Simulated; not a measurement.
The cost of calculations on LiCaGaF6

The system is a crystal of composition LiCaGaF6. A run at the r²SCAN level (18 atoms, 5×5×2 k mesh) took 46 s, on 1 thread of an Arm Neoverse V1. Every run below took under a minute.

Cell: 18 atoms, space group P-31c, edges of 5.170, 5.170 and 9.878 Å, angles of 90°, 90° and 120°, 12.70 Å³ per atom. Single points with forces, stress, populations and field gradients, run with an electronic-structure code. Settings: a 5×5×2 k mesh; no spin polarisation. Each one ran with 1 thread of an Arm Neoverse V1.

Method  Basis        Gap (eV)  Pressure (GPa)  Largest force (eV/Å)  Wall time  Notes
PBE     PAW, 420 eV  6.42      −0.2            0.020                 20 s
r²SCAN  PAW, 500 eV  7.25      −4.6            0.372                 46 s       also fields on a grid

No ratio is drawn from the two times, since the runs differ in settings.

The r²SCAN run was launched with:
    dft run input.yaml --threads 1 --pin off --max-ram 2560MiB --backend cpu --events-out ev --progress --plain --runs-dir out

Each time is the wall time of a single run on a host shared with other jobs, which makes it rough. The program was a development build of December 2026, and later builds may differ in speed. Gaps are read on the k mesh, which can miss the band edges. The results hold for the settings shown, and need not be converged.
